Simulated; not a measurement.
# How long does HSE06 take for Sr31HfO32?

The system is a supercell of composition Sr31HfO32 with a charge of +2 per cell. A run at the HSE06 level (64 atoms, 1×1×1 shifted k mesh) took 17 s, on one NVIDIA GB200 GPU and 8 threads of an Arm Neoverse V2.

Cell: 64 atoms, edges of 10.245 Å, angles of 90°, 16.80 Å³ per atom. Single point with forces, populations and analysis of states, computed with an electronic-structure code. Settings: plane waves to 420 eV with PAW; a 1×1×1 shifted k mesh; no spin polarisation; symmetry off. HSE06 took 17 s on one NVIDIA GB200 GPU and 8 threads of an Arm Neoverse V2. Result: gap 5.40 eV, largest force 0.034 eV/Å.

Starting cell: 64 atoms, edges of 10.245 Å, angles of 90°, 16.80 Å³ per atom. Its atoms' positions may differ from those above. Relaxation of the atoms, computed with an electronic-structure code. Further output: populations. Settings: plane waves to 420 eV with PAW; a 1×1×1 shifted k mesh; no spin polarisation; symmetry off. PBEsol took 4.4 s on one NVIDIA GB200 GPU and 8 threads of an Arm Neoverse V2. Result: gap 3.80 eV.

The HSE06 run was launched with `dft run in.yaml --threads 8 --pin off --max-ram 118750MiB --runs-dir r --events-out ev --progress --plain --backend cuda --devices 0, --max-vram 170GiB`.

Each time is the wall time of a single run on a shared host, where other jobs can slow it. Other jobs may have used the GPU too. The program was a development build of December 2026, and later builds may differ in speed. Gaps lie between the cell's highest filled and lowest empty level on the k mesh. The results hold for the settings shown, and need not be converged.
